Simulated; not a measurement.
# How long does HSE06 take for Ta2Cu3Tl3S8?

The system is a crystal of composition Ta2Cu3Tl3S8. A run at the HSE06 level (16 atoms, 4×4×2 k mesh) needed 4.5 min, on one NVIDIA H100 GPU and 2 threads of an AMD EPYC 7R13 (Zen 3). Every run below took under five minutes.

Cell: 16 atoms, space group C2, edges of 10.005, 10.005 and 7.238 Å, angles of 96.1°, 96.1° and 32°, 23.84 Å³ per atom. Single points with forces, stress and bands on a path, run with an electronic-structure code. Settings: no spin polarisation. Each one ran with one NVIDIA H100 GPU and 2 threads of an AMD EPYC 7R13 (Zen 3).

| Method | Basis | k mesh | Gap (eV) | Pressure (GPa) | Largest force (eV/Å) | Wall time |
| --- | --- | --- | --- | --- | --- | --- |
| PBE | PAW, 420 eV | 6×6×4 | 1.76 | 2.6 | 0.224 | 31 s |
| r²SCAN | PAW, 500 eV | 6×6×4 | 1.97 | 1.0 | 0.043 | 40 s |
| HSE06 | PAW, 420 eV | 4×4×2 | 2.62 | 1.6 | 0.249 | 4.5 min |
| PBE0 | PAW, 420 eV | 4×4×2 | 3.32 | 1.5 | 0.252 | 3.6 min |

No ratio to PBE is drawn for r²SCAN, HSE06 or PBE0, since the runs differ in settings.

Starting cell: 16 atoms, space group C2, edges of 9.976, 9.976 and 7.318 Å, angles of 96.5°, 96.5° and 32.1°, 24.04 Å³ per atom. Relaxation of cell and atoms, run with an electronic-structure code. Further output: fields on a grid. Settings: plane waves to 500 eV with PAW; a 4×4×4 k mesh; no spin polarisation. r²SCAN+rVV10 took 2.1 min on one NVIDIA H100 GPU and 2 threads of an AMD EPYC 7R13 (Zen 3). Result: relaxed volume 23.84 Å³/atom, gap 1.95 eV.

Times are wall-clock times, each measured once on a host shared with other jobs, which makes it rough. Other jobs may have used the GPU too. The program was a development build of December 2026, and later builds may differ in speed. Gaps are read on the k mesh, which can miss the band edges. Results belong to these settings; their convergence is not shown here.
